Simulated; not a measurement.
# Timings for GaN3H3Cl: r²SCAN, CCSD(T) and more

GaN3H3Cl (SMILES N=[N][Ga]([NH2])[Cl]) has 8 atoms, and is taken here as neutral and with spin multiplicity 1. A run at the CCSD(T)/def2-SVP level (107 basis functions) finished in 13 s, on 2 threads of an Arm Neoverse V1. Every run below took under a minute.

Neighbour distances: Ga–Cl 2.15 Å, Ga–N 1.79 to 1.92 Å, N–N 1.23 Å, N–H 1.01 to 1.05 Å. Single points, run with an electronic-structure code. Each run used 2 threads of an Arm Neoverse V1.

| Method | Basis | Energy (hartree) | Correlation energy (hartree) | HOMO–LUMO gap (eV) | Dipole (D) | Wall time | Notes |
| --- | --- | --- | --- | --- | --- | --- | --- |
| PBE0 | def2-TZVPD (238 functions) | −2550.63236 | – | 4.17 | 2.56 | 11 s | also forces |
| MP2 | def2-TZVPP (225 functions) | −2548.97102 | −1.01620 | – | – | 8.1 s | 17 frozen orbitals |
| CCSD(T) | def2-SVP (107 functions) | −2548.22868 | −0.88246 | – | – | 13 s | 17 frozen orbitals |

No ratio to PBE0/def2-TZVPD is drawn for MP2/def2-TZVPP or CCSD(T)/def2-SVP, since the runs differ in settings.

Another geometry was used too. Neighbour distances: Ga–Cl 2.09 Å, Ga–N 1.85 to 2.00 Å, N–N 1.22 Å, N–H 1.01 to 1.04 Å. Single point, run with an electronic-structure code. Settings: def2-SVP (107 functions); no search from other starts. r²SCAN-D4 took 2.1 s on 2 threads of an Arm Neoverse V1. Result: energy −2550.49087 hartree.

The CCSD(T)/def2-SVP run was launched with `dft run input.yaml --threads 2 --pin off --max-ram 4350MiB --events-out events.jsonl --progress --plain --runs-dir runs`.

Each time is the wall time of a single run on a shared host, where other jobs can slow it. The program was a development build of December 2026, and later builds may differ in speed. Unless noted, its times include a search for a lower state from other starts. Results belong to these settings; their convergence is not shown here.
